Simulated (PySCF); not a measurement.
# C5H5N at 2 levels of theory: results, times and hardware

C5H5N (SMILES N#CC1C2CC12) has 11 atoms, and is taken here as neutral and with spin multiplicity 1. An NMR calculation at the PBE0 level (189 basis functions) took 18 s in PySCF, on 1 thread of an Arm Neoverse V1. Every run below took under a minute.

Neighbour distances: C–N 1.14 Å, C–C 1.43 to 1.51 Å, C–H 1.07 to 1.09 Å. NMR calculations, run with PySCF 2.14.0 (with in-house routines). Settings: density fitting.

| Method | Basis | Mean C shielding (ppm) | Mean H shielding (ppm) | HOMO–LUMO gap (eV) | Wall time | Hardware | Notes |
| --- | --- | --- | --- | --- | --- | --- | --- |
| BP86 | 6-31G (64 functions) | 160.8 | 31.01 | 6.77 | 7.2 s | 1 thread, Intel Xeon Platinum 8488C (Sapphire Rapids) | also field gradients |
| PBE0 | Sadlej pVTZ (189 functions) | 161.2 | 29.84 | 8.03 | 18 s | 1 thread, Arm Neoverse V1 |  |

No ratio is drawn from the two times, since the runs differ in hardware and settings.

Times are wall-clock times, each measured once on a host shared with other jobs, which makes it rough. Results belong to these settings; their convergence is not shown here.
